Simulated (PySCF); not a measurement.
The cost of calculations on C3H3Br

C3H3Br (SMILES C=C=CBr) has 7 atoms, and is taken here as neutral and with spin multiplicity 1. An NMR calculation at the PBE0/pcSseg-2 level (213 basis functions) took 20 s in PySCF, on 1 thread of an Arm Neoverse V1. Every run below took under a minute.

Neighbour distances: C–Br 1.89 Å, C–C 1.29 to 1.30 Å, C–H 1.08 to 1.09 Å. NMR calculations, run with PySCF 2.14.0 (with in-house routines). Settings: pcSseg-2 (213 functions); density fitting. Each one ran with 1 thread of an Arm Neoverse V1.

Method   Mean C shielding (ppm)  Mean H shielding (ppm)  HOMO–LUMO gap (eV)  Wall time  Notes
KT3      55.5                    26.05                   4.14                22 s
B97-2    50.4                    26.01                   5.91                14 s
PBE0     48.9                    25.88                   6.21                20 s       also field gradients and fields on a grid
ωB97X-D  48.9                    26.08                   9.81                19 s

With matching settings and hardware, ωB97X-D took about 0.89 times as long as KT3. A ratio under one can come from fewer iterations or a quieter host. No ratio to KT3 is drawn for PBE0, since the runs differ in settings.

Each time is the wall time of a single run on a host shared with other jobs, which makes it rough. The results hold for the settings shown, and need not be converged.
